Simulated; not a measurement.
# The cost of calculations on C3H3GaLi

C3H3GaLi has 8 atoms, and is taken here with a charge of −1 and with spin multiplicity 1. A run at the r²SCAN-D4/def2-SVPD level (134 basis functions) took 3.3 s, on 2 threads of an Arm Neoverse V1.

Neighbour distances include: Ga–C 2.16 to 2.26 Å, C–C 1.27 to 1.43 Å, Li–C 2.03 to 2.15 Å, C–H 1.11 Å. Single points, computed with an electronic-structure code. Hardware for each run: 2 threads of an Arm Neoverse V1.
- r²SCAN-D4 (def2-SVPD, 134 functions; no search from other starts): 3.3 s; energy −2048.02551 hartree
- HF (STO-3G, 41 functions): 0.89 s; energy −2021.96187 hartree

No ratio is drawn from the two times, since the runs differ in settings.

The r²SCAN-D4/def2-SVPD run was launched with `dft run input.yaml --threads 2 --pin off --max-ram 4350MiB --events-out events.jsonl --progress --plain --runs-dir runs`.

Each time is the wall time of a single run on a host shared with other jobs, which makes it rough. The program was a development build of December 2026, and later builds may differ in speed. Unless noted, its times include a search for a lower state from other starts. Results belong to these settings; their convergence is not shown here.
